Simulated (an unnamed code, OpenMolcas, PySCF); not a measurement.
# What PBE and CCSD(T) cost for CH4N2S

CH4N2S (SMILES NC(N)=S) has 8 atoms, and is taken here as neutral and with spin multiplicity 1. A run at the CCSD(T)/def2-TZVPP level (191 basis functions) finished in 56 s in the unnamed code, on 2 threads of an Arm Neoverse V1.

Neighbour distances: C–S 1.66 Å, C–N 1.35 Å, N–H 1.00 to 1.01 Å. Single points, run with the unnamed code. Hardware for each run: 2 threads of an Arm Neoverse V1.

| Method | Basis | Energy (hartree) | Correlation energy (hartree) | HOMO–LUMO gap (eV) | Dipole (D) | Wall time | Notes |
| --- | --- | --- | --- | --- | --- | --- | --- |
| BLYP-D4 | def2-TZVPP (191 functions) | −548.26499 | – | 3.74 | – | 2.1 s |  |
| revPBE-D4 | def2-TZVPP (191 functions) | −548.20778 | – | 3.81 | – | 1.9 s |  |
| B97M-V | def2-TZVPP (191 functions) | −548.18257 | – | 4.36 | – | 8.0 s |  |
| r²SCAN-D4 | def2-TZVPP (191 functions) | −548.19468 | – | 4.22 | 5.04 | 4.5 s | also forces |
| HSE06-D4 | def2-TZVPP (191 functions) | −547.98148 | – | 5.13 | – | 2.9 s |  |
| PBE0-D4 | def2-TZVPP (191 functions) | −547.99678 | – | 5.91 | – | 2.7 s |  |
| r²SCANh-D4 | def2-TZVPP (191 functions) | −548.18382 | – | 5.01 | – | 4.6 s |  |
| B2PLYP | def2-TZVPP (191 functions) | −548.05467 | – | – | – | 5.0 s | 8 frozen orbitals |
| MP2 | def2-QZVPP (361 functions) | −547.53971 | −0.80454 | – | – | 17 s | 8 frozen orbitals |
| RPA@PBE | def2-TZVPP (191 functions) | −547.86679 | −1.19643 | – | – | 4.7 s | 8 frozen orbitals |
| CCSD(T) | def2-TZVPP (191 functions) | −547.52740 | −0.81060 | – | – | 56 s | 8 frozen orbitals |

With matching settings and hardware, B2PLYP/def2-TZVPP took about 2.4 times as long as BLYP-D4/def2-TZVPP, RPA@PBE/def2-TZVPP about 2.3 times and CCSD(T)/def2-TZVPP about 27 times. No ratio to BLYP-D4/def2-TZVPP is drawn for r²SCAN-D4/def2-TZVPP or MP2/def2-QZVPP, since the runs differ in settings.

Neighbour distances: C–S 1.66 Å, C–N 1.35 Å, N–H 1.00 to 1.01 Å. Single points, computed with PySCF 2.14.0.

| Method | Basis | Energy (hartree) | Correlation energy (hartree) | HOMO–LUMO gap (eV) | Dipole (D) | Hardware | Notes |
| --- | --- | --- | --- | --- | --- | --- | --- |
| PBE | def2-SVPD (119 functions) | −547.66552 | – | 3.68 | 4.99 | 1 thread, Intel Xeon at 2.7 GHz |  |
| r²SCAN | def2-SVPD (119 functions) | −547.90051 | – | 4.14 | 5.12 | 1 thread, Intel Xeon at 2.7 GHz |  |
| HF | def2-SVP (80 functions) | −546.40282 | – | 12.71 | 5.32 | 1 thread, Arm Neoverse N1 | also forces |
| PBE0 | def2-SVPD (119 functions) | −547.70300 | – | 5.76 | 5.11 | 1 thread, Intel Xeon at 2.7 GHz |  |
| B2PLYP | def2-SVPD (119 functions) | −547.72547 | – | – | – | 1 thread, Arm Neoverse V1 | 8 frozen orbitals |
| MP2 | def2-SVP (80 functions) | −546.99429 | −0.59146 | – | – | 1 thread, Arm Neoverse N1 | 8 frozen orbitals; also forces |
| CCSD(T) | def2-SVPD (119 functions) | −547.10651 | −0.68476 | – | – | 1 thread, Intel Xeon at 2.7 GHz | 8 frozen orbitals |

The geometry is the same as just above. Single points, run with OpenMolcas 26.06. Settings: def2-SVPD (119 functions). Each one ran with 1 thread of an Arm Neoverse V1.

| Method | Energy (hartree) | Correlation energy (hartree) | HOMO–LUMO gap (eV) | Dipole (D) | Notes |
| --- | --- | --- | --- | --- | --- |
| PBE | −547.66552 | – | 3.68 | 4.99 | also forces |
| r²SCAN | −547.90049 | – | 4.14 | 5.12 | also forces |
| HF | −546.42175 | – | 11.20 | 5.48 | also forces |
| B3LYP | −548.02961 | – | 5.28 | 5.02 | also forces |
| B2PLYP | −547.72547 | – | – | – | 8 frozen orbitals |
| MP2 | −547.04998 | −0.62823 | – | – | 8 frozen orbitals |
| CCSD(T) | −547.10651 | −0.68476 | – | – | 8 frozen orbitals; Cholesky decomposition |

Neighbour distances at the start: C–S 1.67 Å, C–N 1.37 Å, N–H 1.02 Å. Geometry optimisations, computed with the unnamed code.

| Method | Basis | Energy (hartree) | Dipole (D) | Wall time | Hardware |
| --- | --- | --- | --- | --- | --- |
| PBE-D4 | def2-SVP (80 functions) | −547.64699 | 4.75 | 10 s | 2 threads, Intel Xeon Platinum 8375C (Ice Lake) |
| r²SCAN-D4 | def2-TZVPP (191 functions) | −548.19479 | 4.93 | 16 s | 4 threads, Intel Xeon Platinum 8488C (Sapphire Rapids) |
| B3LYP-D4 | def2-TZVPP (191 functions) | −548.33156 | 4.92 | 17 s | 4 threads, Intel Xeon Platinum 8488C (Sapphire Rapids) |

No ratio to PBE-D4/def2-SVP is drawn for r²SCAN-D4/def2-TZVPP or B3LYP-D4/def2-TZVPP, since the runs differ in hardware and settings.

The CCSD(T)/def2-TZVPP run was launched with `dft run in.yaml --threads 2 --pin off --events-out ev --progress --plain --max-ram 4352MiB`.

Each time is the wall time of a single run on a host shared with other jobs, which makes it rough. The unnamed code was a development build of December 2026, and later builds may differ in speed. Unless noted, its times include a search for a lower state from other starts. Results belong to these settings; their convergence is not shown here.
